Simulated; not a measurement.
# The cost of calculations on Si31F

The system is a supercell of composition Si31F with a charge of −2 per cell. A run at the HSE06 level (32 atoms, 1×1×1 shifted k mesh) took 68 s, on 8 threads of an Arm Neoverse V1, building on an earlier run.

Cell: 32 atoms, edges of 9.474 Å, angles of 109.5°, 20.46 Å³ per atom. Single points with forces, computed with an electronic-structure code. Settings: a 1×1×1 shifted k mesh; spin-polarised; total moment held. Each one ran with 8 threads of an Arm Neoverse V1.

| Method | Basis | Gap (eV) | Largest force (eV/Å) | Net moment (μB) | Wall time | Notes |
| --- | --- | --- | --- | --- | --- | --- |
| LDA | PAW (an earlier set), 420 eV | 0.09 | 0.299 | 1.00 | 8.4 s |  |
| PBE | PAW (an earlier set), 550 eV | 0.15 | 0.019 | 1.00 | 13 s |  |
| r²SCAN | PAW (an earlier set), 500 eV | 0.31 | 0.595 | 1.00 | 18 s |  |
| HSE06 | PAW (an earlier set), 420 eV | 0.62 | 0.708 | 1.00 | 68 s | started from an earlier run; also populations, field gradients and analysis of states |

No ratio to PBE is drawn for r²SCAN or HSE06, since the runs differ in settings. From LDA to HSE06 the gap goes from 0.09 to 0.62 eV. At one k point in this cell, the results of HSE06 may be off.

The HSE06 run was launched with `dft run input.yaml --threads 8 --pin off --max-ram 18841MiB --backend cpu --events-out ev --progress --plain --runs-dir out`.

Each time is the wall time of a single run on a host shared with other jobs, which makes it rough. The times of the program are those of a development build of December 2026. With spin, its times can include a search for a lower state. Gaps lie between the cell's highest filled and lowest empty level on the k mesh. The 1×1×1 mesh is coarse, and a denser one would cost more. Results belong to these settings; their convergence is not shown here.
